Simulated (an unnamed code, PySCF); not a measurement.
# C4H8OSSi: results and run times by method

C4H8OSSi (SMILES CC#C[SiH](O)SC) has 15 atoms, and is taken here as neutral and with spin multiplicity 1. A run at the CCSD(T)/def2-SVP level (146 basis functions) needed 30 s in the unnamed code, on 4 threads of an Arm Neoverse V1.

Neighbour distances include: Si–S 2.16 Å, C–S 1.84 Å, Si–O 1.66 Å, Si–C 1.83 Å. Single points, run with the unnamed code. Each run used 4 threads of an Arm Neoverse V1.
- MP2 (def2-TZVPP, 351 functions; 15 frozen orbitals): 9.6 s; energy −918.79771 hartree, correlation energy −1.18322 hartree
- CCSD(T) (def2-SVP, 146 functions; 15 frozen orbitals): 30 s; energy −918.13838 hartree, correlation energy −1.04243 hartree

No cost ratio is given, since the runs differ in settings.

Another geometry was used too. Neighbour distances include: Si–S 2.16 Å, Si–O 1.62 Å, C–S 1.82 Å, Si–C 1.85 Å. NMR calculation with field gradients, computed with PySCF 2.14.0 (with in-house routines). Settings: pcSseg-1 (173 functions); density fitting; PBE0. Result: mean C shielding 132.8 ppm, mean H shielding 29.29 ppm, HOMO–LUMO gap 6.37 eV.

Another geometry was used too. Neighbour distances include: Si–S 2.16 Å, C–S 1.82 Å, Si–O 1.62 Å, Si–C 1.85 Å. Single point, run with the unnamed code. Settings: def2-SVP (146 functions); no search from other starts. r²SCAN-D4 took 2.1 s on 4 threads of an Arm Neoverse V1. Result: energy −919.59098 hartree.

The CCSD(T)/def2-SVP run was launched with `dft run input.yaml --threads 4 --pin off --max-ram 7830MiB --events-out events.jsonl --progress --plain --runs-dir runs`.

Each time is the wall time of a single run on a host shared with other jobs, which makes it rough. The unnamed code was a development build of December 2026, and later builds may differ in speed. Unless noted, its times include a search for a lower state from other starts. Results belong to these settings; their convergence is not shown here.
